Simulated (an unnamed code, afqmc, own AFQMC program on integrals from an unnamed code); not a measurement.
# GeNH3: results and run times by method

GeNH3 has 5 atoms, and is taken here as neutral and with spin multiplicity 1. A run at the CCSDTQ/cc-pVDZ level (56 basis functions) took 23 s in the unnamed code, on one NVIDIA H100 GPU and 2 threads of an AMD EPYC 7R13 (Zen 3).

Neighbour distances: Ge–N 1.70 Å, Ge–H 1.53 to 1.54 Å, N–H 1.02 Å. The geometry need not be a minimum. Single points, computed with the unnamed code.

| Method | Basis | Energy (hartree) | Correlation energy (hartree) | Wall time | Hardware | Notes |
| --- | --- | --- | --- | --- | --- | --- |
| PBE | cc-pVTZ (115 functions) | −2133.17694 | – | 2.0 s | 1 thread, AMD EPYC 7R13 (Zen 3) | unrestricted |
| r²SCAN | cc-pVTZ (115 functions) | −2133.51711 | – | 5.5 s | 1 thread, AMD EPYC 7R13 (Zen 3) | unrestricted |
| HF | cc-pVTZ (115 functions) | −2131.55395 | – | 6.0 s | 1 thread, AMD EPYC 7R13 (Zen 3) | unrestricted |
| B3LYP | cc-pVTZ (115 functions) | −2133.60884 | – | 3.2 s | 1 thread, AMD EPYC 7R13 (Zen 3) | unrestricted |
| PBE0 | cc-pVTZ (115 functions) | −2133.22684 | – | 3.2 s | 1 thread, AMD EPYC 7R13 (Zen 3) | unrestricted |
| ωB97M-V | cc-pVTZ (115 functions) | −2133.41169 | – | 11 s | 1 thread, AMD EPYC 7R13 (Zen 3) | unrestricted |
| B2PLYP | cc-pVTZ (115 functions) | −2133.10367 | – | 9.0 s | 1 thread, AMD EPYC 7R13 (Zen 3) | 15 frozen orbitals; unrestricted |
| RPA@PBE | cc-pVTZ (115 functions) | −2132.08189 | −0.57154 | 3.8 s | 1 thread, AMD EPYC 7R13 (Zen 3) | 15 frozen orbitals; unrestricted |
| SC-NEVPT2(2,2) | cc-pVDZ (56 functions) | −2131.73265 | – | 1.3 s | 1 thread, Arm Neoverse V2 | frozen core |
| CCSD(T) | cc-pVTZ (115 functions) | −2131.91959 | −0.36561 | 6.0 s | 1 × NVIDIA H100 + 2 threads, AMD EPYC 7R13 (Zen 3) | 15 frozen orbitals; unrestricted |
| CCSDT | 6-31G (44 functions) | −2148.86142 | −0.36129 | 7.0 s | 1 thread, Arm Neoverse V2 | 10 frozen orbitals; scalar-relativistic |
| CCSDT(Q) | cc-pVTZ (115 functions) | −2131.92331 | −0.37367 | 11 s | 1 × NVIDIA H100 + 2 threads, AMD EPYC 7R13 (Zen 3) | 15 frozen orbitals |
| CCSDTQ | cc-pVDZ (56 functions) | −2131.76740 | −0.31285 | 23 s | 1 × NVIDIA H100 + 2 threads, AMD EPYC 7R13 (Zen 3) | 15 frozen orbitals |

No ratio to PBE/cc-pVTZ is drawn for the higher levels, because of different hardware or settings or searches for a lower state. ⟨S²⟩ of the unrestricted determinant reaches 0.41, against 0.00 for a pure spin state. The T1 diagnostic reaches 0.075, so coupled cluster is less dependable here than usual.

The geometry is the same as above. Single point, run with afqmc (an in-house AFQMC program). Settings: cc-pVDZ (56 functions); unrestricted; 12 correlated electrons; integrals made beforehand. AFQMC/HF (phaseless, with the HF trial state; statistical error 1.03 millihartree) result: energy −2131.76957 hartree.

Another geometry was used too. Neighbour distances: Ge–N 1.86 Å, Ge–H 1.55 Å, N–H 1.02 Å. Single points, computed with the unnamed code. Settings: unrestricted. Hardware for each run: 1 thread of an Arm Neoverse V2.

| Method | Basis | Energy (hartree) | Correlation energy (hartree) | Wall time | Notes |
| --- | --- | --- | --- | --- | --- |
| PBE | cc-pVDZ (56 functions) | −2133.02455 | – | 12 s |  |
| MP2 | def2-SVP (61 functions) | −2131.51987 | −0.35056 | 2.8 s | 10 frozen orbitals |

No cost ratio is given, since the runs differ in settings. ⟨S²⟩ of the unrestricted determinant reaches 1.01, against 0.00 for a pure spin state.

The CCSDTQ/cc-pVDZ run was launched with `dft run in.yaml --threads 2 --pin off --events-out ev --progress --plain --max-ram 16896MiB --backend cuda --devices 0, --max-vram 18GiB`.

Each time is the wall time of a single run on a host shared with other jobs, which makes it rough. Other jobs may have used the GPU too. The times of the unnamed code are those of a development build of December 2026. Unless noted, its times include a search for a lower state from other starts. The results hold for the settings shown, and need not be converged.
